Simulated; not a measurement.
# The cost of calculations on P3S

P3S has 4 atoms, and is taken here as neutral and with spin multiplicity 2. A run at the CCSD(T)/def2-TZVPP level (168 basis functions) needed 27 s, on 4 threads of an Intel Xeon 6975P-C (Granite Rapids), building on an earlier run. Every run below took under a minute.

Neighbour distances: P–S 2.00 Å, P–P 1.97 to 2.31 Å. Single points, computed with an electronic-structure code. Settings: unrestricted; no search from other starts; started from an earlier run. Each run used 4 threads of an Intel Xeon 6975P-C (Granite Rapids).
- BLYP-D4 (def2-TZVP, 148 functions): 1.1 s; energy −1422.31346 hartree
- PBE-D4 (def2-TZVP, 148 functions; also forces): 1.1 s; energy −1421.66843 hartree, dipole 1.92 D
- r²SCAN-D4 (def2-TZVP, 148 functions): 2.4 s; energy −1422.18566 hartree
- PBE0-D4 (def2-TZVP, 148 functions): 3.0 s; energy −1421.76766 hartree
- ωB97X-V (def2-TZVP, 148 functions): 8.0 s; energy −1422.04084 hartree
- CCSD(T) (def2-TZVPP, 168 functions; 20 frozen orbitals): 27 s; energy −1420.42696 hartree, correlation energy −0.65494 hartree

No ratio to PBE-D4/def2-TZVP is drawn for the higher levels, since the runs differ in settings. ⟨S²⟩ of the unrestricted determinant reaches 1.24, against 0.75 for a pure spin state. The T1 diagnostic reaches 0.061, so coupled cluster is less dependable here than usual.

The CCSD(T)/def2-TZVPP run was launched with `dft run in.yaml --threads 4 --pin off --events-out ev --progress --plain --max-ram 3916MiB`.

Times are wall-clock times, each measured once on a host shared with other jobs, which makes it rough. The program was a development build of December 2026, and later builds may differ in speed. Results belong to these settings; their convergence is not shown here.
